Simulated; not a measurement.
# CuSe4 at 7 levels of theory: results, times and hardware

CuSe4 has 5 atoms, and is taken here as neutral and with spin multiplicity 2. A run at the RPA@PBE/def2-TZVP level (237 basis functions) took 20 s, on 4 threads of an Arm Neoverse V2, building on an earlier run. Every run below took under five minutes.

Neighbour distances: Se–Se 2.32 Å, Cu–Se 2.34 Å. Single points, computed with an electronic-structure code. Settings: def2-TZVP (237 functions); unrestricted; no search from other starts; started from an earlier run. Each run used 4 threads of an Arm Neoverse V2.

| Method | Energy (hartree) | Correlation energy (hartree) | Dipole (D) | Wall time | Notes |
| --- | --- | --- | --- | --- | --- |
| BLYP-D4 | −11247.14660 | – | – | 11 s |  |
| PBE-D4 | −11245.21476 | – | – | 11 s |  |
| B97M-V | −11244.76296 | – | – | 1.8 min |  |
| r²SCAN-D4 | −11246.82096 | – | – | 37 s |  |
| PBE0-D4 | −11245.48097 | – | 1.72 | 53 s | also forces |
| MP2 | −11239.81970 | −1.42040 | – | 32 s | 45 frozen orbitals |
| RPA@PBE | −11240.37764 | −2.17598 | – | 20 s | 45 frozen orbitals |

No ratio to PBE-D4 is drawn for the higher levels, because of different settings or a start from an earlier run. ⟨S²⟩ of the unrestricted determinant reaches 1.86, against 0.75 for a pure spin state.

The RPA@PBE run was launched with `dft run in.yaml --threads 4 --pin off --events-out ev --progress --plain --max-ram 4787MiB`.

Each time is the wall time of a single run on a shared host, where other jobs can slow it. The times of the program are those of a development build of December 2026. The results hold for the settings shown, and need not be converged.
